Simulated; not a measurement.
# CHO2: results and run times by method

CHO2 (SMILES O=[C+]O) has 4 atoms, and is taken here with a charge of +1 and with spin multiplicity 3, which need not be its ground state. A run at the CCSD(T)/def2-TZVPP level (107 basis functions) needed 23 s, on 1 thread of an Intel Xeon Platinum 8488C (Sapphire Rapids). Every run below took under a minute.

Neighbour distances: C–O 1.26 to 1.27 Å, O–H 0.99 Å. Single points, run with an electronic-structure code. Settings: unrestricted. Each one ran with 1 thread of an Intel Xeon Platinum 8488C (Sapphire Rapids).
- PBE0 (def2-TZVPD, 126 functions; also forces): 3.9 s; energy −188.51800 hartree
- CCSD(T) (def2-TZVPP, 107 functions; 3 frozen orbitals): 23 s; energy −188.37938 hartree, correlation energy −0.56926 hartree

No cost ratio is given, since the runs differ in settings.

The CCSD(T)/def2-TZVPP run was launched with `dft run input.yaml --threads 1 --pin off --max-ram 2610MiB --events-out events.jsonl --progress --plain --runs-dir runs`.

Each time is the wall time of a single run on a host shared with other jobs, which makes it rough. The program was a development build of December 2026, and later builds may differ in speed. Unless noted, its times include a search for a lower state from other starts. The results hold for the settings shown, and need not be converged.
